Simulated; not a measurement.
Mo24Te47: results and run times by method

The system is a supercell of composition Mo24Te47 with a charge of +1 per cell. A run at the HSE06 level (71 atoms, 1×1×1 shifted k mesh) needed 3.1 min, on one NVIDIA H100 GPU and 4 threads of an AMD EPYC 7R13 (Zen 3), building on an earlier run.

Cell: 71 atoms, edges of 12.031, 12.031 and 13.773 Å, angles of 90°, 90° and 120°, 24.32 Å³ per atom. Single points with forces, run with an electronic-structure code. Settings: spin-polarised; total moment held. Each one ran with one NVIDIA H100 GPU and 4 threads of an AMD EPYC 7R13 (Zen 3).

Method  Basis                         k mesh         Gap (eV)  Largest force (eV/Å)  Net moment (μB)  Wall time  Notes
PBE     PAW (an earlier set), 420 eV  2×2×2 shifted  none      0.087                 1.00             47 s       started from an earlier run; also populations, field gradients and analysis of states
r²SCAN  PAW (an earlier set), 500 eV  2×2×2 shifted  none      0.289                 1.00             70 s
HSE06   PAW (an earlier set), 420 eV  1×1×1 shifted  –         0.588                 –                3.1 min    started from an earlier run; also populations, field gradients and analysis of states

No ratio to PBE is drawn for r²SCAN or HSE06, since the runs differ in settings. At one k point in this cell, the results of HSE06 may be off.

Times are wall-clock times, each measured once on a host shared with other jobs, which makes it rough. Other jobs may have used the GPU too. The program was a development build of December 2026, and later builds may differ in speed. With spin, its times can include a search for a lower state. Results belong to these settings; their convergence is not shown here.
